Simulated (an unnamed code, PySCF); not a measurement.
CHBrCl: results and run times by method

CHBrCl (SMILES Cl[CH-]Br) has 4 atoms, and is taken here with a charge of −1 and with spin multiplicity 1.

Neighbour distances: C–Br 2.03 Å, C–Cl 1.84 Å, C–H 1.12 Å. Single points, computed with PySCF 2.14.0. Settings: STO-3G (33 functions). Hardware for each run: 1 thread of an Arm Neoverse V1.

Method    Energy (hartree)  Correlation energy (hartree)  HOMO–LUMO gap (eV)  Wall time  Notes
PBE       −3038.57576       –                             3.65                4.5 s
SVWN5     −3033.60832       –                             3.36                2.7 s
r²SCAN    −3039.34017       –                             4.45                6.3 s
B3LYP     −3039.25734       –                             6.06                4.2 s
M06-2X    −3039.32644       –                             9.18                6.3 s
PBE0      −3038.88208       –                             6.64                4.2 s
B2PLYP    −3038.71080       –                             –                   4.5 s      15 frozen orbitals
MP2       −3037.11267       −0.05112                      –                   1.0 s      15 frozen orbitals
CISD      −3037.12851       −0.06696                      –                   0.91 s     15 frozen orbitals
CCSD(T)   −3037.13149       −0.06994                      –                   1.1 s      15 frozen orbitals
CCSDT     −3037.13176       −0.07021                      –                   3.3 s      15 frozen orbitals
CCSDT(Q)  −3037.13173       −0.07017                      –                   13 s       15 frozen orbitals

With matching settings and hardware, PBE0 took about as long as PBE, B2PLYP about as long and CCSDT(Q) about 2.9 times as long. No ratio to PBE is drawn for MP2, CISD or CCSD(T), because of a very short run. The highest filled level lies above zero in at least one run, where the extra charge is then held only by the finite basis. CCSDT(Q) lies 0.24 millihartree below CCSD(T).

Neighbour distances at the start: C–Br 2.12 Å, C–Cl 1.92 Å, C–H 1.12 Å. Geometry optimisations, computed with the unnamed code. Settings: def2-SVPD (96 functions). Each run used 1 thread of an Arm Neoverse V1.

Method      Energy (hartree)
HF          −3069.84522
r²SCAN0-D4  −3072.50184

The r²SCAN0-D4/def2-SVPD run was launched with:
    dft run input.yaml --threads 1 --pin off --max-ram 2560MiB --backend cpu --events-out ev --progress --plain --runs-dir out

Each time is the wall time of a single run on a shared host, where other jobs can slow it. The results hold for the settings shown, and need not be converged.
